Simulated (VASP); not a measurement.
**KI: elastic constants with PBEsol**

Crystal: KI.

```
K I
1.0
     0.00000    3.24412    3.24412
     3.24412    0.00000    3.24412
     3.24412    3.24412    0.00000
K I
1 1
Direct
  0.00000 0.00000 0.00000
  0.50000 0.50000 0.50000
```

| Item | Value |
| --- | --- |
| Program | VASP 6.6.1 |
| Task | elastic constants |
| Functional | PBEsol |
| Potentials or basis | VASP PAW PBE potentials, release 64 (K_sv, I) |
| Cutoff | 600 eV |
| k mesh | 6 × 6 × 6 |
| Occupations | gaussian, width 0.01 eV |
| Spin | no spin polarisation |
| Dipole correction | no |
| Ions in elastic constants | relaxed |
| Further INCAR settings | ALGO = Normal; EDIFF = 1e-08; IBRION = 6; POTIM = 0.015; NSW = 1; ISIF = 3 |

The elastic constants C11, C12, C44 are 87, 8, 1 GPa, the voigt bulk modulus is 35 GPa and the highest phonon frequency at Γ, LO-TO splitting left out is 161 cm⁻¹.

Phonon frequencies in cm⁻¹ (negative: imaginary):
```csv
q point,frequencies
"(0.000, 0.000, 0.000)",0 0 0 161 161 161
```

Elastic tensor in Voigt notation (GPa, in the Cartesian axes of the cell as first typed):
```
87  8  8  0  0  0
 8 87  8  0  0  0
 8  8 87  0  0  0
 0  0  0  1  0  0
 0  0  0  0  1  0
 0  0  0  0  0  1
```

Clamped-ion elastic tensor (GPa):
```
87  8  8  0  0  0
 8 87  8  0  0  0
 8  8 87  0  0  0
 0  0  0  1  0  0
 0  0  0  0  1  0
 0  0  0  0  0  1
```

Run time: 14 min on 1 thread of Oxide Virtual Turin-like Processor, with other jobs on the host, peak memory 0.28 GiB.

Note on the elastic constants: the cell is under a pressure of 5.1 GPa, the mean of the first three numbers on the first "in kB" line of OUTCAR. By the convention of its IBRION = 6 tables, VASP leaves the pressure out of the nine constants of the upper-left block (C11, C12, …, C33). The slopes of stress against strain, which give the moduli and decide stability, include it. So 5.1 GPa was added to those nine, and the others, such as C44, are unchanged. That makes C11 87 GPa in place of 82, and the Voigt bulk modulus 35 GPa in place of 29.

Caveat: the cell is under stress, which shifts elastic constants; the PAW data sets were made with another functional, which shifts forces and pressure a little.
